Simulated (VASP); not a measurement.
# How long does r²SCAN take for NpO?

The system is a crystal of composition NpO. A run at the r²SCAN+U level (2 atoms, 8×8×8 k mesh) took 5.4 min in VASP, with 1 MPI rank on an Intel Xeon Platinum 8259CL (Cascade Lake). Every run below took under ten minutes.

Cell: 2 atoms, space group Fm-3m, edges of 3.570 Å, angles of 60°, 16.08 Å³ per atom. Single points with populations, computed with VASP 6.6.1. Settings: spin-polarised.
- PBE+U (plane waves to 600 eV with PAW (Np, O); 6×6×6 mesh; U = 2.5 eV on Np): 56 s with 1 MPI rank on an Intel Xeon Platinum 8375C (Ice Lake); no gap, pressure −6.3 GPa, net moment 4.07 μB
- r²SCAN+U (plane waves to 800 eV with PAW (Np, O); 8×8×8 mesh; U = 2.5 eV on Np): 5.4 min with 1 MPI rank on an Intel Xeon Platinum 8259CL (Cascade Lake); no gap, pressure −8.0 GPa, net moment 4.09 μB

No ratio is drawn from the two times, since the runs differ in hardware and settings. The time of r²SCAN+U includes a first step with PBE, which took 77 s.

Each step of the r²SCAN+U run was launched with `mpirun -np 1 vasp_std > vasp.out`.

Each time is the wall time of a single run on a host shared with other jobs, which makes it rough. Some runs may not have reached the lowest state. The results hold for the settings shown, and need not be converged.
